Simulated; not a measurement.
# How long does PBE0 take for CH5B4?

CH5B4 has 10 atoms, and is taken here as neutral and with spin multiplicity 2. A run at the PBE0-D4/def2-TZVPD level (230 basis functions) took 11 s, on 4 threads of an Arm Neoverse V1, building on an earlier run.

Neighbour distances: B–C 1.56 Å, B–B 1.68 to 1.83 Å, C–H 1.09 Å, B–H 1.21 to 1.22 Å. Single points, computed with an electronic-structure code. Settings: def2-TZVPD (230 functions); unrestricted; no search from other starts; started from an earlier run. Each run used 4 threads of an Arm Neoverse V1.

| Method | Energy (hartree) | Wall time |
| --- | --- | --- |
| PBE-D4 | −140.25160 | 8.5 s |
| r²SCAN-D4 | −140.37908 | 19 s |
| PBE0-D4 | −140.28230 | 11 s |

No ratio to PBE-D4 is drawn for r²SCAN-D4 or PBE0-D4, because of a start from an earlier run.

The PBE0-D4 run was launched with `dft run in.yaml --threads 4 --pin off --events-out ev --progress --plain --max-ram 3916MiB`.

Times are wall-clock times, each measured once on a shared host, where other jobs can slow it. The times of the program are those of a development build of December 2026. The results hold for the settings shown, and need not be converged.
